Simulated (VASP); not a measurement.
# The cost of calculations on TcO2

The system is a crystal of composition TcO2. A run at the r²SCAN+U level (3 atoms, 7×7×7 k mesh) finished in 1.7 min in VASP, with 1 MPI rank on an Intel Xeon Platinum 8488C (Sapphire Rapids). Every run below took under five minutes.

Cell: 3 atoms, space group Fm-3m, edges of 3.466 Å, angles of 60°, 9.81 Å³ per atom. Single points with populations, computed with VASP 6.6.1. Settings: a 7×7×7 k mesh; spin-polarised.
- LDA+U (plane waves to 600 eV with PAW (O, Tc_pv); U = 4 eV on Tc): 46 s with 1 MPI rank on an AMD EPYC 7R13 (Zen 3); no gap, pressure −19.0 GPa, net moment 1.00 μB
- PBEsol+U (plane waves to 520 eV with PAW (O, Tc_pv); U = 7 eV on Tc; also fields on a grid): 40 s with 1 MPI rank on an Intel Xeon Platinum 8259CL (Cascade Lake); no gap, pressure −8.0 GPa, net moment 0.00 μB
- r²SCAN+U (plane waves to 660 eV with PAW (O, Tc_pv); U = 6 eV on Tc): 1.7 min with 1 MPI rank on an Intel Xeon Platinum 8488C (Sapphire Rapids); no gap, pressure −3.7 GPa, net moment 1.00 μB

No ratio to LDA+U is drawn for r²SCAN+U, since the runs differ in hardware and settings. The time of r²SCAN+U includes a first step with PBE, which took 26 s.

Each step of the r²SCAN+U run was launched with `mpirun -np 1 vasp_std > vasp.out`.

Each time is the wall time of a single run on a host shared with other jobs, which makes it rough. Results belong to these settings; their convergence is not shown here.
